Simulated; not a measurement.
# What PBEsol and HSE06 cost for FeSi48C47

The system is a supercell of composition FeSi48C47 with a charge of −1 per cell. A run at the HSE06 level (96 atoms, 1×1×1 shifted k mesh) took 99 s, on one NVIDIA H100 GPU and 2 threads of an AMD EPYC 7R13 (Zen 3). Every run below took under five minutes.

Cell: 96 atoms, edges of 9.234, 10.663 and 10.076 Å, angles of 90°, 10.33 Å³ per atom. Single point with forces, populations and analysis of states, run with an electronic-structure code. Settings: plane waves to 420 eV with PAW; a 1×1×1 shifted k mesh; spin-polarised; symmetry off. HSE06 took 99 s on one NVIDIA H100 GPU and 2 threads of an AMD EPYC 7R13 (Zen 3). Result: largest force 0.173 eV/Å.

At one k point in this cell, the results of HSE06 may be off.

Starting cell: 96 atoms, edges of 9.234, 10.663 and 10.076 Å, angles of 90°, 10.33 Å³ per atom. Its atoms' positions may differ from those above. Relaxation of the atoms, computed with an electronic-structure code. Further output: populations. Settings: plane waves to 420 eV with PAW; a 1×1×1 shifted k mesh; spin-polarised; symmetry off. PBEsol took 44 s on one NVIDIA H100 GPU and 2 threads of an AMD EPYC 7R13 (Zen 3). Result: gap 0.42 eV, net moment 1.00 μB.

The HSE06 run was launched with `dft run in.yaml --threads 2 --pin off --max-ram 20900MiB --runs-dir r --events-out ev --progress --plain --backend cuda --devices 0, --max-vram 18GiB`.

Each time is the wall time of a single run on a shared host, where other jobs can slow it. Other jobs may have used the GPU too. The program was a development build of December 2026, and later builds may differ in speed. With spin, its times can include a search for a lower state. Gaps lie between the cell's highest filled and lowest empty level on the k mesh. The results hold for the settings shown, and need not be converged.
